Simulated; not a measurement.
The cost of calculations on BaSrO2

The system is a crystal of composition BaSrO2. A run at the G₀W₀@PBE level (4 atoms, 4×4×4 k mesh) took 4.1 min, on 2 threads of an Arm Neoverse N1.

Cell: 4 atoms, space group R-3m, edges of 6.578 Å, angles of 33.4°, 19.16 Å³ per atom. Single points, computed with an electronic-structure code. Settings: no spin polarisation.

Method    Basis                                k mesh  Gap (eV)  Pressure (GPa)  Largest force (eV/Å)  Correlation energy (eV/atom)  Wall time  Hardware                                            Notes
PBE       PAW (an earlier set), 420 eV         8×8×8   2.65      1.5             0.036                 –                             13 s       2 threads, Arm Neoverse N1                          also forces, stress, bands on a path and fields on a grid
r²SCAN    PAW (an earlier set), 500 eV         8×8×8   3.03      0.0             0.005                 –                             18 s       2 threads, Arm Neoverse N1                          also forces, stress and bands on a path
HSE06     PAW, 420 eV                          4×4×4   4.00      −0.4            0.059                 –                             27 s       4 threads, Arm Neoverse N1                          also forces and stress
HSE06     PAW (an earlier set), 420 eV         6×6×6   4.00      −0.4            0.059                 –                             7.3 min    2 threads, Arm Neoverse N1                          also forces, stress, bands on a path and fields on a grid
PBE0      PAW (an earlier set), 420 eV         6×6×6   4.74      −0.5            0.057                 –                             7.3 min    2 threads, Arm Neoverse N1                          also forces, stress, bands on a path and fields on a grid
RPA@PBE   norm-conserving potentials, 1240 eV  4×4×4   –         –               –                     −13.279                       16 min     1 × NVIDIA H100 + 2 threads, AMD EPYC 7R13 (Zen 3)  response to 233 eV, extrapolated
G₀W₀@PBE  PAW (an earlier set), 420 eV         4×4×4   3.89      –               –                     –                             4.1 min    2 threads, Arm Neoverse N1                          228 empty bands; screening to 120 eV; contour deformation

No ratio to PBE is drawn for the higher levels, since the runs differ in hardware or settings. The 3.89 eV of G₀W₀@PBE is a quasiparticle gap; its starting point has 2.65 eV.

Starting cell: 4 atoms, space group R-3m, edges of 6.614 Å, angles of 33.4°, 19.53 Å³ per atom. Relaxations of cell and atoms, run with an electronic-structure code. Settings: an 8×8×8 k mesh; no spin polarisation. Hardware for each run: 2 threads of an Arm Neoverse N1.

Method  Basis                         Relaxed volume (Å³/atom)  Gap (eV)  Wall time  Notes
PBEsol  PAW (an earlier set), 420 eV  18.68                     2.50      57 s       also fields on a grid
r²SCAN  PAW (an earlier set), 500 eV  19.16                     3.03      60 s

No cost ratio is given, since the runs differ in settings.

The G₀W₀@PBE run was launched with:
    dft run input.yaml --threads 2 --pin off --max-ram 2211MiB --backend cpu --events-out ev --progress --plain --runs-dir out

Each time is the wall time of a single run on a shared host, where other jobs can slow it. Other jobs may have used the GPU too. The program was a development build of December 2026, and later builds may differ in speed. Gaps are read on the k mesh, which can miss the band edges. The results hold for the settings shown, and need not be converged.
